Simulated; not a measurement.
# WSnO3 at 2 levels of theory: results, times and hardware

The system is a crystal of composition WSnO3. A run at the r²SCAN level (10 atoms, 6×6×4 k mesh) needed 23 s, on 1 thread of an Intel Xeon Platinum 8488C (Sapphire Rapids). Every run below took under a minute.

Cell: 10 atoms, space group P-31m, edges of 4.927, 4.927 and 9.913 Å, angles of 90°, 90° and 120°, 20.84 Å³ per atom. Single points with forces and stress, computed with an electronic-structure code. Settings: no spin polarisation. Each one ran with 1 thread of an Intel Xeon Platinum 8488C (Sapphire Rapids).

| Method | Basis | k mesh | Gap (eV) | Pressure (GPa) | Largest force (eV/Å) | Wall time |
| --- | --- | --- | --- | --- | --- | --- |
| PBE | PAW, 420 eV | 6×6×2 | none | 0.1 | 0.018 | 8.2 s |
| r²SCAN | PAW, 500 eV | 6×6×4 | none | −3.4 | 0.659 | 23 s |

No ratio is drawn from the two times, since the runs differ in settings.

The r²SCAN run was launched with `dft run input.yaml --threads 1 --pin off --max-ram 2560MiB --backend cpu --events-out ev --progress --plain --runs-dir out`.

Each time is the wall time of a single run on a host shared with other jobs, which makes it rough. The times of the program are those of a development build of December 2026. The results hold for the settings shown, and need not be converged.
